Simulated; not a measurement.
# SiICl3 at 3 levels of theory: results, times and hardware

SiICl3 has 5 atoms, and is taken here with a charge of −1 and with spin multiplicity 2. A run at the PBE0-D4/def2-TZVPD level (240 basis functions) finished in 19 s, on 2 threads of an AMD EPYC 7R13 (Zen 3), building on an earlier run.

Neighbour distances: Si–I 2.44 Å, Si–Cl 2.06 Å. Single points, computed with an electronic-structure code. Settings: def2-TZVPD (240 functions); unrestricted; no search from other starts; core potential; started from an earlier run. Each run used 2 threads of an AMD EPYC 7R13 (Zen 3).
- PBE-D4: 7.5 s; energy −1967.36579 hartree
- r²SCAN-D4: 17 s; energy −1968.07633 hartree
- PBE0-D4: 19 s; energy −1967.52105 hartree

No ratio to PBE-D4 is drawn for r²SCAN-D4 or PBE0-D4, because of a start from an earlier run. The highest filled level lies above zero in at least one run, where the extra charge is then held only by the finite basis.

The PBE0-D4 run was launched with `dft run in.yaml --threads 2 --pin off --events-out ev --progress --plain --max-ram 22528MiB --backend cpu`.

Times are wall-clock times, each measured once on a shared host, where other jobs can slow it. The program was a development build of December 2026, and later builds may differ in speed. Results belong to these settings; their convergence is not shown here.
